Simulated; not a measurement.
# The cost of calculations on BiCl3F

BiCl3F has 5 atoms, and is taken here with a charge of −1 and with spin multiplicity 1. A run at the B3LYP-D4/def2-SVPD level (136 basis functions) took 20 s, on 1 thread of an Arm Neoverse V2. Every run below took under a minute.

Neighbour distances: Bi–Cl 2.49 Å, Bi–F 2.06 Å. No bond of normal length joins BiCl2F and Cl, which come within 3.73 Å. Single point with forces, run with an electronic-structure code. Settings: def2-SVPD (136 functions); core potential. B3LYP-D4 took 20 s on 1 thread of an Arm Neoverse V2. Result: energy −1694.90088 hartree.

Another geometry was used too. Neighbour distances: Bi–Cl 2.46 Å, Bi–F 2.01 Å. No bond of normal length joins BiCl2F and Cl, which come within 4.07 Å. Single point with forces, run with an electronic-structure code. Settings: def2-SVPD (136 functions); core potential. HF took 9.0 s on 1 thread of an Arm Neoverse N1. Result: energy −1691.14859 hartree.

The B3LYP-D4 run was launched with `dft run input.yaml --threads 1 --pin off --max-ram 2560MiB --backend cpu --events-out ev --progress --plain --runs-dir out`.

Times are wall-clock times, each measured once on a host shared with other jobs, which makes it rough. The times of the program are those of a development build of December 2026. Unless noted, its times include a search for a lower state from other starts. Results belong to these settings; their convergence is not shown here.
